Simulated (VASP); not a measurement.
# What PBE and HSE06 cost for KNaS2

The system is a crystal of composition KNaS2. A run at the HSE06 level (8 atoms, 4×4×1 k mesh) needed 35 min in VASP, with 1 MPI rank on an Intel Xeon Platinum 8375C (Ice Lake).

Cell: 8 atoms, space group P6_3/mmc, edges of 3.605, 3.605 and 15.550 Å, angles of 90°, 90° and 60°, 21.87 Å³ per atom. Single points with forces and stress, run with VASP 6.6.1. Settings: no spin polarisation.

| Method | Basis | k mesh | Gap (eV) | Pressure (GPa) | Largest force (eV/Å) | Wall time | Hardware |
| --- | --- | --- | --- | --- | --- | --- | --- |
| PBE | PAW (K_sv, Na_pv, S), 500 eV | 6×6×2 | none | 11.7 | 3.247 | 3.0 min | 1 MPI rank, Intel Xeon |
| HSE06 | PAW (K_sv, Na_pv, S), 400 eV | 4×4×1 | none | 11.1 | 3.801 | 35 min | 1 MPI rank, Intel Xeon Platinum 8375C (Ice Lake) |

No ratio is drawn from the two times, since the runs differ in hardware and settings. The forces show that the atoms are well away from equilibrium. The time of HSE06 includes a first step with PBE, which took 26 s.

Each step of the HSE06 run was launched with `mpirun -np 1 vasp_std > vasp.out`.

Times are wall-clock times, each measured once on a shared host, where other jobs can slow it. The 4×4×1 mesh is coarse, and a denser one would cost more. The results hold for the settings shown, and need not be converged.
